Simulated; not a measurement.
# C6H5F3Hf: results and run times by method

C6H5F3Hf has 15 atoms, and is taken here with a charge of −1 and with spin multiplicity 2. A run at the MP2/def2-mTZVPP level (247 basis functions) needed 1.9 min, on 4 threads of an AMD EPYC 7R13 (Zen 3).

Neighbour distances: Hf–F 1.90 Å, Hf–C 2.20 Å, C–C 1.39 to 1.40 Å, C–H 1.08 to 1.09 Å. Single points with forces, run with an electronic-structure code. Settings: unrestricted; core potential. Each one ran with 4 threads of an AMD EPYC 7R13 (Zen 3).

| Method | Basis | Energy (hartree) | Correlation energy (hartree) | Wall time | Notes |
| --- | --- | --- | --- | --- | --- |
| PBEsol-D4 | def2-SVPD (264 functions) | −576.59069 | – | 21 s |  |
| MP2 | def2-mTZVPP (247 functions) | −578.17901 | −1.85353 | 1.9 min | no frozen orbitals |

No cost ratio is given, since the runs differ in settings. ⟨S²⟩ of the unrestricted determinant reaches 1.08, against 0.75 for a pure spin state.

The MP2/def2-mTZVPP run was launched with `dft run in.yaml --threads 4 --pin off --events-out ev --progress --plain --max-ram 66560MiB --backend cpu`.

Each time is the wall time of a single run on a shared host, where other jobs can slow it. The program was a development build of December 2026, and later builds may differ in speed. Unless noted, its times include a search for a lower state from other starts. The results hold for the settings shown, and need not be converged.
